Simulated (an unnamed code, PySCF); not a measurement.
# How long does CCSD(T) take for C5H9GeN?

C5H9GeN (SMILES [CH3][GeH2][n]1cccc1) has 16 atoms, and is taken here as neutral and with spin multiplicity 1. A run at the CCSD(T)/def2-SVP level (161 basis functions) finished in 64 s in the unnamed code, on 4 threads of an Arm Neoverse V1.

Neighbour distances include: Ge–N 1.87 Å, Ge–C 1.94 Å, C–N 1.38 Å, C–C 1.38 to 1.42 Å. Single points, run with the unnamed code. Each run used 4 threads of an Arm Neoverse V1.

| Method | Basis | Energy (hartree) | Correlation energy (hartree) | Wall time | Notes |
| --- | --- | --- | --- | --- | --- |
| MP2 | def2-TZVPP (360 functions) | −2325.77000 | −1.28474 | 13 s | 15 frozen orbitals |
| CCSD(T) | def2-SVP (161 functions) | −2325.10724 | −1.16035 | 64 s | 15 frozen orbitals |

No cost ratio is given, since the runs differ in settings.

Another geometry was used too. Neighbour distances include: Ge–N 1.84 Å, Ge–C 1.97 Å, C–N 1.37 Å, C–C 1.36 to 1.41 Å. TDDFT calculation with polarisability and fields on a grid, run with PySCF 2.14.0 (with in-house routines). Settings: def2-SVPD (230 functions); density fitting; PBE0 (6 singlets and 2 triplets). Result: lowest singlet excitation 5.46 eV, HOMO–LUMO gap 6.44 eV.

Another geometry was used too. Neighbour distances include: Ge–N 1.85 Å, Ge–C 1.96 Å, C–N 1.37 Å, C–C 1.36 to 1.41 Å. Single point, computed with the unnamed code. Settings: def2-SVP (161 functions); no search from other starts. r²SCAN-D4 took 2.7 s on 4 threads of an Arm Neoverse V1. Result: energy −2327.10492 hartree.

The CCSD(T)/def2-SVP run was launched with `dft run input.yaml --threads 4 --pin off --max-ram 7830MiB --events-out events.jsonl --progress --plain --runs-dir runs`.

Times are wall-clock times, each measured once on a shared host, where other jobs can slow it. The unnamed code was a development build of December 2026, and later builds may differ in speed. Unless noted, its times include a search for a lower state from other starts. Results belong to these settings; their convergence is not shown here.
